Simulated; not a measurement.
The cost of calculations on CBGeO

CBGeO (SMILES O=B[C]#[Ge-]) has 4 atoms, and is taken here with a charge of −1 and with spin multiplicity 1. A run at the CCSD(T)/def2-SVPD level (101 basis functions) took 17 s, on 1 thread of an Intel Xeon at 2.5 GHz (Skylake/Cascade Lake).

Neighbour distances: Ge–C 1.73 Å, B–O 1.24 Å, B–C 1.45 Å. Single points, computed with an electronic-structure code. Hardware for each run: 1 thread of an Intel Xeon at 2.5 GHz (Skylake/Cascade Lake).

Method   Basis                        Energy (hartree)  Correlation energy (hartree)  HOMO–LUMO gap (eV)  Wall time  Notes
PBE0     def2-TZVPD (168 functions)   −2214.87558       –                             4.68                12 s       also forces
MP2      def2-TZVPPD (168 functions)  −2213.60015       −0.72912                      –                   14 s       12 frozen orbitals
CCSD(T)  def2-SVPD (101 functions)    −2213.11671       −0.66363                      –                   17 s       12 frozen orbitals

No ratio to PBE0/def2-TZVPD is drawn for MP2/def2-TZVPPD or CCSD(T)/def2-SVPD, since the runs differ in settings.

Another geometry was used too. Neighbour distances: Ge–C 1.74 Å, B–O 1.24 Å, B–C 1.44 Å. Single point, computed with an electronic-structure code. Settings: def2-SVPD (101 functions); no search from other starts. r²SCAN-D4 took 3.9 s on 1 thread of an Intel Xeon at 2.5 GHz (Skylake/Cascade Lake). Result: energy −2214.81290 hartree.

The CCSD(T)/def2-SVPD run was launched with:
    dft run input.yaml --threads 1 --pin off --max-ram 2610MiB --events-out events.jsonl --progress --plain --runs-dir runs

Times are wall-clock times, each measured once on a shared host, where other jobs can slow it. The times of the program are those of a development build of December 2026. Unless noted, its times include a search for a lower state from other starts. Results belong to these settings; their convergence is not shown here.
